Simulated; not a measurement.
# MgGaNH5O at 2 levels of theory: results, times and hardware

MgGaNH5O has 9 atoms, and is taken here as neutral and with spin multiplicity 2. A run at the r²SCAN-D4/def2-SVP level (103 basis functions) took 4.5 s, on 2 threads of an Arm Neoverse V1. Every run below took under ten seconds.

Neighbour distances include: Mg–Ga 2.94 Å, Ga–O 1.98 Å, Ga–N 2.12 Å, Mg–O 1.87 Å. Single points, computed with an electronic-structure code. Settings: unrestricted. Each run used 2 threads of an Arm Neoverse V1.

| Method | Basis | Energy (hartree) | Wall time | Notes |
| --- | --- | --- | --- | --- |
| r²SCAN-D4 | def2-SVP (103 functions) | −2257.42172 | 4.5 s | no search from other starts |
| HF | STO-3G (42 functions) | −2228.62137 | 3.3 s |  |

No cost ratio is given, since the runs differ in settings. ⟨S²⟩ of the unrestricted determinant reaches 1.77, against 0.75 for a pure spin state.

The r²SCAN-D4/def2-SVP run was launched with `dft run input.yaml --threads 2 --pin off --max-ram 4350MiB --events-out events.jsonl --progress --plain --runs-dir runs`.

Times are wall-clock times, each measured once on a host shared with other jobs, which makes it rough. The program was a development build of December 2026, and later builds may differ in speed. Unless noted, its times include a search for a lower state from other starts. The results hold for the settings shown, and need not be converged.
